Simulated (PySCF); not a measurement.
# Timings for C8H17O2: M06-L and ωB97X

C8H17O2 (SMILES CCCC(C)C(C)([O-])OC) has 27 atoms, and is taken here with a charge of −1 and with spin multiplicity 1. A run at the ωB97X-D3(BJ)/ma-def2-SVP level (265 basis functions) took 33 s in PySCF, on 1 thread of an Arm Neoverse V1. Every run below took under a minute.

Neighbour distances: C–O 1.29 to 1.54 Å, C–C 1.52 to 1.58 Å, C–H 1.10 to 1.12 Å. Single points, computed with PySCF 2.14.0 (with in-house routines). Settings: ma-def2-SVP (265 functions); density fitting. Hardware for each run: 1 thread of an Arm Neoverse V1.
- M06-L (continuum solvent, cyclohexane): 57 s; energy −465.19584 hartree, HOMO–LUMO gap 3.49 eV
- ωB97X-D3(BJ): 33 s; energy −465.44685 hartree, HOMO–LUMO gap 7.52 eV

No ratio is drawn from the two times, since the runs differ in settings.

Each time is the wall time of a single run on a host shared with other jobs, which makes it rough. The results hold for the settings shown, and need not be converged.
